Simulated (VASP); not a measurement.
# What PBE and HSE06 cost for NaRu3B

The system is a crystal of composition NaRu3B. A run at the HSE06 level (5 atoms, 3×3×3 k mesh) needed 12 min in VASP, with 1 MPI rank on an Intel Xeon Platinum 8488C (Sapphire Rapids).

Cell: 5 atoms, space group Pm-3m, edges of 4.064 Å, angles of 90°, 13.42 Å³ per atom. Single points with fields on a grid, run with VASP 6.6.1. Settings: no spin polarisation.

| Method | Basis | k mesh | Gap (eV) | Pressure (GPa) | Wall time | Hardware |
| --- | --- | --- | --- | --- | --- | --- |
| PBE | PAW (B, Na_pv, Ru_pv), 500 eV | 8×8×8 | none | 10.4 | 64 s | 1 MPI rank, Intel Xeon Platinum 8481C (Sapphire Rapids) |
| HSE06 | PAW (B, Na_pv, Ru_pv), 420 eV | 3×3×3 | none | 4.6 | 12 min | 1 MPI rank, Intel Xeon Platinum 8488C (Sapphire Rapids) |

No cost ratio is given, since the runs differ in hardware and settings. The time of HSE06 includes a first step with PBE, which took 5.8 s. A busy host probably lengthened the run of HSE06.

Each step of the HSE06 run was launched with `mpirun -np 1 vasp_std > vasp.out`.

Times are wall-clock times, each measured once on a shared host, where other jobs can slow it. The 3×3×3 mesh is coarse, and a denser one would cost more. The results hold for the settings shown, and need not be converged.
